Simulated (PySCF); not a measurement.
# How long does CCSD(T) take for AlSiH7O?

AlSiH7O has 10 atoms, and is taken here as neutral and with spin multiplicity 1. A run at the CCSD(T)/def2-TZVPP level (213 basis functions) finished in 7.1 min in PySCF, on 2 threads of an Intel Xeon Platinum 8259CL (Cascade Lake).

Neighbour distances include: Si–O 1.66 Å, Al–O 1.87 Å, Si–H 1.48 Å, Al–H 1.58 to 1.81 Å. The geometry comes from a search for a transition state. Single points, computed with PySCF 2.14.0. Settings: def2-TZVPP (213 functions); density fitting. Hardware for each run: 2 threads of an Intel Xeon Platinum 8259CL (Cascade Lake).

| Method | Energy (hartree) | Correlation energy (hartree) | HOMO–LUMO gap (eV) | Dipole (D) | Wall time | Notes |
| --- | --- | --- | --- | --- | --- | --- |
| PBE-D4 | −611.02982 | – | 5.22 | 1.93 | 15 s |  |
| SVWN5 | −608.60193 | – | 5.00 | 1.93 | 10 s |  |
| r²SCAN-D4 | −611.31952 | – | 5.92 | 1.99 | 22 s |  |
| B3LYP-D4 | −611.47893 | – | 6.94 | 1.99 | 11 s |  |
| PBE0-D4 | −611.08762 | – | 7.33 | 1.99 | 11 s |  |
| ωB97M-V | −611.32523 | – | 11.19 | 2.02 | 69 s |  |
| PBE-QIDH | −610.90329 | – | – | – | 12 s | 11 frozen orbitals |
| MP2 | −610.33528 | −0.49079 | – | – | 2.5 s | 11 frozen orbitals |
| CCSD(T) | −610.39514 | −0.55065 | – | – | 7.1 min | 11 frozen orbitals |

With matching settings and hardware, ωB97M-V took about 4.7 times as long as PBE-D4, PBE-QIDH about 0.82 times and CCSD(T) about 29 times. A ratio under one can come from fewer iterations or a quieter host. No ratio to PBE-D4 is drawn for MP2, because of a very short run. MP2 gives 89 % of the correlation energy of CCSD(T).

The CCSD(T) run was launched with `python input.py`.

Each time is the wall time of a single run on a shared host, where other jobs can slow it. The results hold for the settings shown, and need not be converged.
